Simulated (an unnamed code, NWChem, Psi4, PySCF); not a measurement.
# CH2I2 at 15 levels of theory: results, times and hardware

CH2I2 has 5 atoms, and is taken here with a charge of +1 and with spin multiplicity 2. A run at the CCSD(T)/def2-SVP level (76 basis functions) needed 2.2 min in the unnamed code, on 1 thread of an Arm Neoverse V1.

Neighbour distances: C–I 2.12 Å, C–H 1.08 Å. Single points, run with the unnamed code. Settings: def2-SVP (76 functions); unrestricted; core potential. Each run used 1 thread of an Arm Neoverse V1.

| Method | Energy (hartree) | Correlation energy (hartree) | Wall time | Notes |
| --- | --- | --- | --- | --- |
| PBE | −634.25502 | – | 25 s |  |
| SVWN5 | −633.13567 | – | 15 s |  |
| r²SCAN | −634.53053 | – | 67 s |  |
| HF | −631.95846 | – | 19 s |  |
| B3LYP | −634.51439 | – | 35 s |  |
| HSE06 | −634.29575 | – | 48 s |  |
| PBE0 | −634.30043 | – | 34 s |  |
| PBE-QIDH | −633.69632 | – | 51 s | 9 frozen orbitals |
| MP2 | −632.32074 | −0.36228 | 19 s | 9 frozen orbitals |
| RPA@PBE | −632.54534 | −0.62193 | 46 s | 9 frozen orbitals |
| CCSD(T) | −632.36712 | −0.40866 | 2.2 min | 9 frozen orbitals |

No ratio to PBE is drawn for the higher levels, because of different settings or searches for a lower state. MP2 gives 89 % of the correlation energy of CCSD(T). The T1 diagnostic reaches 0.048, so coupled cluster is less dependable here than usual.

The geometry is the same as above. Single points, run with NWChem 7.3.0. Settings: def2-SVP (76 functions); unrestricted; core potential.

| Method | Energy (hartree) | Correlation energy (hartree) | Notes |
| --- | --- | --- | --- |
| PBE | −634.25502 | – |  |
| r²SCAN | −634.53053 | – |  |
| PBE0 | −634.29300 | – |  |
| B2PLYP | −633.70329 | – | 9 frozen orbitals |
| MP2 | −632.32074 | −0.36228 | 9 frozen orbitals |
| MP3 | −632.34359 | −0.38513 | 9 frozen orbitals |
| CCSD | −632.35320 | −0.39474 | 9 frozen orbitals |

MP2 gives 92 % of the correlation energy of CCSD.

The geometry is the same as above. Single points, computed with Psi4 1.11. Settings: def2-SVP (76 functions); unrestricted; core potential.

| Method | Energy (hartree) | Notes |
| --- | --- | --- |
| PBE | −634.25502 | also forces |
| M06-L | −634.66616 | also forces |
| HF | −631.95214 |  |
| PBE0 | −634.30043 | also forces |
| B2PLYP | −633.70326 | 9 frozen orbitals; density fitting for correlation |

The geometry is the same as above. Single points, computed with PySCF 2.14.0. Settings: def2-SVP (76 functions); unrestricted; core potential.

| Method | Energy (hartree) | Correlation energy (hartree) | Notes |
| --- | --- | --- | --- |
| PBE | −634.25502 | – |  |
| r²SCAN | −634.53054 | – |  |
| B3LYP | −634.51439 | – |  |
| B2PLYP | −633.70329 | – | 9 frozen orbitals |
| CCSD(T) | −632.36819 | −0.41605 | 9 frozen orbitals |

The CCSD(T) (unnamed code) run was launched with `dft run input.yaml --threads 1 --pin off --max-ram 3480MiB --events-out events.jsonl --progress --plain --runs-dir runs`.

Each time is the wall time of a single run on a host shared with other jobs, which makes it rough. The unnamed code was a development build of December 2026, and later builds may differ in speed. Unless noted, its times include a search for a lower state from other starts. The results hold for the settings shown, and need not be converged.
